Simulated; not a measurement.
# CH4Mg2: results and run times by method

CH4Mg2 has 7 atoms, and is taken here as neutral and with spin multiplicity 1. A run at the CCSD(T)/def2-TZVPP level (151 basis functions) took 33 s, on 2 threads of an Arm Neoverse V2.

Neighbour distances: Mg–C 2.06 Å, Mg–H 1.71 Å, C–H 1.10 Å. Single points, run with an electronic-structure code. Settings: def2-TZVPP (151 functions). Each one ran with 2 threads of an Arm Neoverse V2.

| Method | Energy (hartree) | Correlation energy (hartree) | HOMO–LUMO gap (eV) | Wall time | Notes |
| --- | --- | --- | --- | --- | --- |
| PBE-D4 | −440.31902 | – | – | 1.4 s |  |
| r²SCAN-D4 | −440.54614 | – | – | 3.0 s |  |
| B3LYP-D4 | −440.68647 | – | – | 1.8 s |  |
| PBE0-D4 | −440.36349 | – | 5.37 | 1.8 s |  |
| ωB97M-V | −440.57298 | – | – | 6.5 s |  |
| CCSD(T) | −440.01737 | −0.64933 | – | 33 s | 3 frozen orbitals |

With matching settings and hardware, r²SCAN-D4 took about 2.1 times as long as PBE-D4, ωB97M-V about 4.7 times and CCSD(T) about 23 times.

The CCSD(T) run was launched with `dft run in.yaml --threads 2 --pin off --events-out ev --progress --plain --max-ram 4352MiB`.

Times are wall-clock times, each measured once on a shared host, where other jobs can slow it. The program was a development build of December 2026, and later builds may differ in speed. Unless noted, its times include a search for a lower state from other starts. Results belong to these settings; their convergence is not shown here.
